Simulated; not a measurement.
# The cost of calculations on GaH3

GaH3 has 4 atoms, and is taken here with a charge of +1 and with spin multiplicity 4, which need not be its ground state. A run at the full CI/aug-cc-pVDZ level (63 basis functions) finished in 35 s, on one NVIDIA H100 GPU and 2 threads of an AMD EPYC 7R13 (Zen 3). Every run below took under a minute.

Neighbour distances: Ga–H 1.58 Å. No bond of normal length joins GaH, H and H, which come within 0.81 Å. Single points, run with an electronic-structure code.

| Method | Basis | Energy (hartree) | Correlation energy (hartree) | Wall time | Hardware | Notes |
| --- | --- | --- | --- | --- | --- | --- |
| PBE | cc-pVTZ (85 functions) | −1925.79839 | – | 1.0 s | 1 thread, Intel Xeon Platinum 8488C (Sapphire Rapids) | unrestricted |
| B97M-V | cc-pVTZ (85 functions) | −1925.71152 | – | 4.4 s | 1 thread, Intel Xeon Platinum 8488C (Sapphire Rapids) | unrestricted |
| r²SCAN | cc-pVTZ (85 functions) | −1926.09108 | – | 2.4 s | 1 thread, Intel Xeon Platinum 8488C (Sapphire Rapids) | unrestricted |
| HF | cc-pVTZ (85 functions) | −1924.50938 | – | 0.54 s | 1 thread, Intel Xeon Platinum 8488C (Sapphire Rapids) | unrestricted |
| B3LYP | cc-pVTZ (85 functions) | −1926.14779 | – | 1.3 s | 1 thread, Intel Xeon Platinum 8488C (Sapphire Rapids) | unrestricted |
| PBE0 | cc-pVTZ (85 functions) | −1925.84399 | – | 1.2 s | 1 thread, Intel Xeon Platinum 8488C (Sapphire Rapids) | unrestricted |
| ωB97M-V | cc-pVTZ (85 functions) | −1925.96968 | – | 4.9 s | 1 thread, Intel Xeon Platinum 8488C (Sapphire Rapids) | unrestricted |
| B2PLYP | cc-pVTZ (85 functions) | −1925.67852 | – | 1.9 s | 1 thread, Intel Xeon Platinum 8488C (Sapphire Rapids) | 14 frozen orbitals; unrestricted |
| MP2 | cc-pVDZ (42 functions) | −1924.47075 | −0.03792 | 0.36 s | 1 thread, Intel Xeon Platinum 8488C (Sapphire Rapids) | 14 frozen orbitals; unrestricted |
| RPA@PBE | cc-pVTZ (85 functions) | −1924.63087 | −0.15491 | 1.8 s | 1 thread, Intel Xeon Platinum 8488C (Sapphire Rapids) | 14 frozen orbitals; unrestricted |
| CCSD(T) | cc-pVTZ (85 functions) | −1924.56931 | −0.05991 | 2.5 s | 1 thread, Intel Xeon Platinum 8488C (Sapphire Rapids) | 14 frozen orbitals; unrestricted |
| CCSDT | 6-31G (35 functions) | −1924.15276 | −0.03416 | 0.78 s | 1 thread, Intel Xeon 6975P-C (Granite Rapids) | 14 frozen orbitals; restricted open-shell |
| CCSDT(Q) | cc-pVTZ (85 functions) | −1924.56977 | −0.06037 | 28 s | 1 thread, Intel Xeon Platinum 8488C (Sapphire Rapids) | 14 frozen orbitals; unrestricted |
| CCSDTQ | aug-cc-pVDZ (63 functions) | −1924.48969 | −0.05468 | 13 s | 1 × NVIDIA H100 + 2 threads, AMD EPYC 7R13 (Zen 3) | 14 frozen orbitals; unrestricted |
| full CI | aug-cc-pVDZ (63 functions) | −1924.48867 | – | 35 s | 1 × NVIDIA H100 + 2 threads, AMD EPYC 7R13 (Zen 3) | 14 frozen orbitals; restricted open-shell |

No ratio to PBE/cc-pVTZ is drawn for the higher levels, because of different hardware or settings or searches for a lower state. CCSDT(Q)/cc-pVTZ lies 0.46 millihartree below CCSD(T)/cc-pVTZ.

The full CI/aug-cc-pVDZ run was launched with `dft run in.yaml --threads 2 --pin off --events-out ev --progress --plain --max-ram 49920MiB --backend cuda --devices 0, --max-vram 37GiB`.

Times are wall-clock times, each measured once on a host shared with other jobs, which makes it rough. Other jobs may have used the GPU too. The times of the program are those of a development build of December 2026. Unless noted, its times include a search for a lower state from other starts. The results hold for the settings shown, and need not be converged.
